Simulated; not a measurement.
# The cost of calculations on WN3H4F

WN3H4F (SMILES [NH]=[W](=[NH])([NH2])[F]) has 9 atoms, and is taken here as neutral and with spin multiplicity 1. A run at the CCSD(T)/def2-TZVPP level (236 basis functions) finished in 4.2 min, on 4 threads of an Arm Neoverse V1. Every run below took under five minutes.

Neighbour distances: W–F 1.88 Å, W–N 1.75 to 1.94 Å, N–H 1.01 Å. Single points, computed with an electronic-structure code. Settings: core potential. Hardware for each run: 4 threads of an Arm Neoverse V1.

| Method | Basis | Energy (hartree) | Correlation energy (hartree) | HOMO–LUMO gap (eV) | Dipole (D) | Wall time | Notes |
| --- | --- | --- | --- | --- | --- | --- | --- |
| BLYP-D4 | def2-TZVPP (236 functions) | −333.84025 | – | 4.82 | – | 2.4 s |  |
| revPBE-D4 | def2-TZVPP (236 functions) | −333.89390 | – | 4.87 | – | 2.2 s |  |
| B97M-V | def2-TZVPP (236 functions) | −333.80801 | – | 5.33 | – | 9.5 s |  |
| r²SCAN-D4 | def2-TZVPP (236 functions) | −333.78947 | – | 5.24 | 2.87 | 4.9 s | also forces |
| HSE06-D4 | def2-TZVPP (236 functions) | −333.56430 | – | 6.20 | – | 3.0 s |  |
| PBE0-D4 | def2-TZVPP (236 functions) | −333.57727 | – | 6.98 | – | 2.9 s |  |
| r²SCAN0-D4 | def2-TZVPP (236 functions) | −333.67191 | – | 7.25 | – | 5.0 s |  |
| PBE-QIDH | def2-TZVPP (236 functions) | −333.43830 | – | – | – | 6.0 s | 4 frozen orbitals |
| MP2 | def2-QZVPP (429 functions) | −333.26960 | −1.52895 | – | – | 17 s | 4 frozen orbitals |
| RPA@PBE | def2-TZVPP (236 functions) | −333.67253 | −2.02660 | – | – | 6.5 s | 4 frozen orbitals |
| CCSD(T) | def2-TZVPP (236 functions) | −333.15410 | −1.42701 | – | – | 4.2 min | 4 frozen orbitals |

With matching settings and hardware, PBE-QIDH/def2-TZVPP took about 2.5 times as long as BLYP-D4/def2-TZVPP, RPA@PBE/def2-TZVPP about 2.7 times and CCSD(T)/def2-TZVPP about 100 times. No ratio to BLYP-D4/def2-TZVPP is drawn for r²SCAN-D4/def2-TZVPP or MP2/def2-QZVPP, since the runs differ in settings.

The CCSD(T)/def2-TZVPP run was launched with `dft run in.yaml --threads 4 --pin off --events-out ev --progress --plain --max-ram 10444MiB`.

Times are wall-clock times, each measured once on a host shared with other jobs, which makes it rough. The times of the program are those of a development build of December 2026. Unless noted, its times include a search for a lower state from other starts. Results belong to these settings; their convergence is not shown here.
